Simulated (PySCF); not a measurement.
# Timings for C5H3F2S: mPW1PW91 and PBE0

C5H3F2S (SMILES Fc1c[s+]cc(F)c1) has 11 atoms, and is taken here with a charge of +1 and with spin multiplicity 1. An NMR calculation at the PBE0/pcSseg-1 level (158 basis functions) took 46 s in PySCF, on 1 thread of an Intel Xeon at 2.5 GHz.

Neighbour distances: C–S 1.68 Å, C–F 1.32 Å, C–C 1.39 Å, C–H 1.08 Å. NMR calculations, computed with PySCF 2.14.0 (with in-house routines). Settings: density fitting. Each one ran with 1 thread of an Intel Xeon at 2.5 GHz.

| Method | Basis | Mean C shielding (ppm) | Mean H shielding (ppm) | HOMO–LUMO gap (eV) | Wall time | Notes |
| --- | --- | --- | --- | --- | --- | --- |
| PBE0 | pcSseg-1 (158 functions) | 27.0 | 22.34 | 5.15 | 46 s | also field gradients |
| mPW1PW91 | 3-21G (82 functions) | 66.9 | 23.74 | 5.16 | 15 s | continuum solvent, cyclohexane |

No ratio is drawn from the two times, since the runs differ in settings.

Each time is the wall time of a single run on a shared host, where other jobs can slow it. Results belong to these settings; their convergence is not shown here.
